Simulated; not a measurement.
# How long does CCSD(T) take for C3H4BClN2?

C3H4BClN2 (SMILES Bc1cnc(Cl)[nH]1) has 11 atoms, and is taken here as neutral and with spin multiplicity 1. A run at the CCSD(T)/def2-SVP level (122 basis functions) finished in 67 s, on 2 threads of an AMD EPYC (Zen 3). Every run below took under five minutes.

Neighbour distances include: C–Cl 1.71 Å, C–N 1.33 to 1.40 Å, C–C 1.41 Å, B–C 1.51 Å. Single points, computed with an electronic-structure code. Each one ran with 2 threads of an AMD EPYC (Zen 3).
- MP2 (def2-TZVPP, 284 functions; 11 frozen orbitals): 45 s; energy −710.25812 hartree, correlation energy −1.15817 hartree
- CCSD(T) (def2-SVP, 122 functions; 11 frozen orbitals): 67 s; energy −709.66950 hartree, correlation energy −1.00829 hartree

No cost ratio is given, since the runs differ in settings.

Another geometry was used too. Neighbour distances include: C–Cl 1.69 Å, C–N 1.31 to 1.39 Å, C–C 1.39 Å, B–C 1.52 Å. Single point, run with an electronic-structure code. Settings: def2-SVP (122 functions); no search from other starts. r²SCAN-D4 took 9.9 s on 2 threads of an AMD EPYC (Zen 3). Result: energy −710.76537 hartree, HOMO–LUMO gap 3.83 eV.

The CCSD(T)/def2-SVP run was launched with `dft run input.yaml --threads 2 --pin off --max-ram 5220MiB --events-out events.jsonl --progress --plain --runs-dir runs`.

Times are wall-clock times, each measured once on a host shared with other jobs, which makes it rough. The times of the program are those of a development build of December 2026. Unless noted, its times include a search for a lower state from other starts. Results belong to these settings; their convergence is not shown here.
